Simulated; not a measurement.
# Pb3SnS4: results and run times by method

The system is a crystal of composition Pb3SnS4. A run at the r²SCAN level (8 atoms, 6×6×10 k mesh) finished in 16 s, on 4 threads of an Intel Xeon Platinum 8488C (Sapphire Rapids), building on an earlier run. Every run below took under a minute.

Cell: 8 atoms, space group Cmmm, edges of 7.313, 7.313 and 4.223 Å, angles of 90°, 90° and 109.5°, 26.62 Å³ per atom. Single points, computed with an electronic-structure code. Settings: no spin polarisation. Hardware for each run: 4 threads of an Intel Xeon Platinum 8488C (Sapphire Rapids).

| Method | Basis | k mesh | Gap (eV) | Pressure (GPa) | Largest force (eV/Å) | Wall time | Notes |
| --- | --- | --- | --- | --- | --- | --- | --- |
| LDA | PAW, 420 eV | 6×6×10 | none | −4.5 | 0.013 | 43 s | also forces, stress, bands on a path, DOS, Bader charges, populations and fields on a grid |
| PBE | PAW, 420 eV | 4×4×4 | 0.04 | −0.1 | 0.006 | 3.2 s | also forces and stress |
| r²SCAN | PAW, 500 eV | 6×6×10 | 0.22 | – | – | 16 s | started from an earlier run; also analysis of states |

No ratio to PBE is drawn for r²SCAN, since the runs differ in settings.

The r²SCAN run was launched with `dft run input.yaml --threads 4 --pin off --max-ram 8192MiB --backend cpu --events-out ev --progress --plain --runs-dir out`.

Each time is the wall time of a single run on a host shared with other jobs, which makes it rough. The program was a development build of December 2026, and later builds may differ in speed. Gaps are read on the k mesh, which can miss the band edges. Results belong to these settings; their convergence is not shown here.
